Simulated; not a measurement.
How long does r²SCAN take for SiNH6SF?

SiNH6SF has 10 atoms, and is taken here as neutral and with spin multiplicity 1. A geometry optimisation at the r²SCAN-D4/def2-SVP level (94 basis functions) took 46 s, on 2 threads of an Arm Neoverse V2. Every run below took under a minute.

Neighbour distances at the start include: Si–F 1.63 Å, Si–N 1.78 Å, S–H 1.35 to 1.38 Å, Si–H 1.48 to 1.49 Å. No bond of normal length joins SiNH4F and H2S, which come within 2.26 Å. Geometry optimisation, computed with an electronic-structure code. Settings: def2-SVP (94 functions). r²SCAN-D4 took 46 s on 2 threads of an Arm Neoverse V2. Result: energy −845.50355 hartree, dipole 2.06 D.

Neighbour distances at the start include: Si–F 1.67 Å, Si–N 1.72 Å, S–H 1.36 Å, Si–H 1.49 to 1.50 Å. No bond of normal length joins SiNH4F and H2S, which come within 2.18 Å. Geometry optimisation, computed with an electronic-structure code. Settings: def2-SVP (94 functions); unrestricted. PBE-D4 took 16 s on 2 threads of an Intel Xeon Platinum 8581C (Emerald Rapids). Result: energy −845.13817 hartree, dipole 1.94 D.

The r²SCAN-D4 run was launched with:
    dft run input.yaml --threads 2 --pin off --max-ram 3072MiB --backend cpu --events-out ev --progress --plain --runs-dir out

Times are wall-clock times, each measured once on a shared host, where other jobs can slow it. The times of the program are those of a development build of December 2026. Unless noted, its times include a search for a lower state from other starts. The results hold for the settings shown, and need not be converged.
